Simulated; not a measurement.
# How long does ωB97X-V take for C3H3OS?

C3H3OS (SMILES [CH2+]OC=C=S) has 8 atoms, and is taken here with a charge of +1 and with spin multiplicity 1. A geometry optimisation at the ωB97X-V/def2-SVP level (89 basis functions) took 90 s, on 1 thread of an Arm Neoverse V2. Every run below took under five minutes.

Neighbour distances at the start: C–S 1.54 Å, C–O 1.28 to 1.36 Å, C–C 1.36 Å, C–H 1.10 to 1.11 Å. Geometry optimisations, computed with an electronic-structure code. Settings: def2-SVP (89 functions). Hardware for each run: 1 thread of an Arm Neoverse V2.

| Method | Energy (hartree) | Wall time |
| --- | --- | --- |
| PBE-D4 | −588.50650 | 12 s |
| ωB97X-V | −588.75021 | 90 s |

No ratio is drawn from the two times, because of possibly different numbers of steps.

The ωB97X-V run was launched with `dft run input.yaml --threads 1 --pin off --max-ram 2560MiB --backend cpu --events-out ev --progress --plain --runs-dir out`.

Each time is the wall time of a single run on a shared host, where other jobs can slow it. The times of the program are those of a development build of December 2026. Unless noted, its times include a search for a lower state from other starts. The results hold for the settings shown, and need not be converged.
